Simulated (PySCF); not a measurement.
# C4H5NSe at 2 levels of theory: results, times and hardware

C4H5NSe (SMILES C=C[Se]CC#N) has 11 atoms, and is taken here as neutral and with spin multiplicity 1. An NMR calculation at the PBE0/pcSseg-1 level (151 basis functions) took 15 s in PySCF, on 1 thread of an Arm Neoverse V2. Every run below took under a minute.

Neighbour distances: C–Se 1.90 to 1.99 Å, C–N 1.14 Å, C–C 1.32 to 1.43 Å, C–H 1.08 to 1.09 Å. NMR calculations, run with PySCF 2.14.0 (with in-house routines). Settings: density fitting. Each one ran with 1 thread of an Arm Neoverse V2.

| Method | Basis | Mean C shielding (ppm) | Mean H shielding (ppm) | HOMO–LUMO gap (eV) | Wall time | Notes |
| --- | --- | --- | --- | --- | --- | --- |
| BHandHLYP | 3-21G (77 functions) | 119.8 | 28.21 | 7.89 | 5.4 s | continuum solvent, dimethylsulfoxide |
| PBE0 | pcSseg-1 (151 functions) | 86.0 | 26.76 | 5.62 | 15 s | also field gradients |

No ratio is drawn from the two times, since the runs differ in settings.

Each time is the wall time of a single run on a shared host, where other jobs can slow it. Results belong to these settings; their convergence is not shown here.
